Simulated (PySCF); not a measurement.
# The cost of calculations on C3H9AlFO3

C3H9AlFO3 (SMILES C[O][Al-]([F])([O]C)[O]C) has 17 atoms, and is taken here with a charge of −1 and with spin multiplicity 1. An NMR calculation at the PBE0/pcSseg-1 level (188 basis functions) took 18 s in PySCF, on 1 thread of an Arm Neoverse V2. Every run below took under a minute.

Neighbour distances: Al–F 1.73 Å, Al–O 1.76 Å, C–O 1.37 Å, C–H 1.11 Å. NMR calculation, computed with PySCF 2.14.0 (with in-house routines). Settings: pcSseg-1 (188 functions); density fitting. PBE0 took 18 s on 1 thread of an Arm Neoverse V2. Result: mean C shielding 130.7 ppm, mean H shielding 27.68 ppm, HOMO–LUMO gap 8.13 eV.

The geometry is the same as above. Single point, run with PySCF 2.14.0 (with in-house routines). Settings: ma-def2-SVP (193 functions); density fitting; continuum solvent, dichloromethane. ωB97X-D3(BJ) took 11 s on 1 thread of an Arm Neoverse V2. Result: energy −687.78061 hartree, HOMO–LUMO gap 10.62 eV.

Each time is the wall time of a single run on a shared host, where other jobs can slow it. The results hold for the settings shown, and need not be converged.
